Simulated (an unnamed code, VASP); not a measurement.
# The cost of calculations on Li2Cu

The system is a crystal of composition Li2Cu. A relaxation of cell and atoms at the r²SCAN level (3 atoms, 14×14×14 k mesh) needed 16 min in the unnamed code, on 1 thread of an AMD EPYC (Zen 3).

Starting cell: 3 atoms, space group I4/mmm, edges of 3.288, 3.288 and 5.359 Å, angles of 107.9°, 107.9° and 90°, 17.40 Å³ per atom. Relaxation of cell and atoms, computed with the unnamed code. Settings: plane waves to 500 eV with PAW; a 14×14×14 k mesh; no spin polarisation. r²SCAN took 16 min on 1 thread of an AMD EPYC (Zen 3). Result: relaxed volume 14.61 Å³/atom, no gap.

Another cell: 3 atoms, space group I4/mmm, edges of 2.776, 2.776 and 5.256 Å, angles of 74.7°, 74.7° and 90°, 12.52 Å³ per atom. Single point with forces and stress, run with VASP 6.6.1. Settings: plane waves to 520 eV with PAW (Cu, Li_sv); a 12×12×12 k mesh; no spin polarisation; LDA. Result: no gap, largest force 0.378 eV/Å.

The r²SCAN run was launched with `dft run input.yaml --threads 1 --pin off --max-ram 2560MiB --backend cpu --events-out ev --progress --plain --runs-dir out`.

Times are wall-clock times, each measured once on a host shared with other jobs, which makes it rough. The unnamed code was a development build of December 2026, and later builds may differ in speed. Results belong to these settings; their convergence is not shown here.
